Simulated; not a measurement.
# In4P4H16 at 3 levels of theory: results, times and hardware

In4P4H16 has 24 atoms, and is taken here with a charge of −1 and with spin multiplicity 2. A run at the PBE0-D4/def2-SVP level (256 basis functions) needed 66 s, on 4 threads of an Arm Neoverse V1.

Neighbour distances: In–P 2.65 Å, In–H 1.73 to 1.74 Å, P–H 1.43 Å. Single points, computed with an electronic-structure code. Settings: def2-SVP (256 functions); unrestricted; no search from other starts; core potential. Each run used 4 threads of an Arm Neoverse V1.

| Method | Energy (hartree) | Wall time | Notes |
| --- | --- | --- | --- |
| PBE-D4 | −2134.49371 | 21 s | started from an earlier run |
| B97M-V | −2134.81060 | 90 s | started from an earlier run |
| PBE0-D4 | −2134.63177 | 66 s |  |

No ratio to PBE-D4 is drawn for B97M-V or PBE0-D4, because of different settings or a start from an earlier run. The highest filled level lies above zero in at least one run, where the extra charge is then held only by the finite basis.

The PBE0-D4 run was launched with `dft run in.yaml --threads 4 --pin off --events-out ev --progress --plain --max-ram 6963MiB`.

Times are wall-clock times, each measured once on a host shared with other jobs, which makes it rough. The program was a development build of December 2026, and later builds may differ in speed. The results hold for the settings shown, and need not be converged.
